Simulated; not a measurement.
What wPBEh and CAM-B3LYP cost for CH3Cl3OTi

CH3Cl3OTi has 9 atoms, and is taken here with a charge of +1 and with spin multiplicity 2. A run at the CAM-B3LYP/cc-pVTZ level (272 basis functions) took 79 s, on 8 threads of an Arm Neoverse V2.

Neighbour distances: Ti–Cl 2.19 Å, Ti–O 1.72 Å, C–O 1.39 Å, C–H 1.09 Å. Single point, computed with an electronic-structure code. Settings: cc-pVTZ (272 functions); unrestricted. CAM-B3LYP took 79 s on 8 threads of an Arm Neoverse V2. Result: energy −2345.19927 hartree.

Another geometry was used too. Neighbour distances: Ti–Cl 2.10 Å, Ti–O 1.65 Å, C–O 1.34 Å, C–H 1.05 Å. The geometry need not be a minimum. Single point with forces, computed with an electronic-structure code. Settings: def2-TZVPD (290 functions); unrestricted. wPBEh took 5.8 min on 8 threads of an Arm Neoverse V2. Result: energy −2344.43875 hartree.

The CAM-B3LYP/cc-pVTZ run was launched with:
    dft run in.yaml --threads 8 --pin off --events-out ev --progress --plain --max-ram 18278MiB

Times are wall-clock times, each measured once on a host shared with other jobs, which makes it rough. The times of the program are those of a development build of December 2026. Unless noted, its times include a search for a lower state from other starts. Results belong to these settings; their convergence is not shown here.
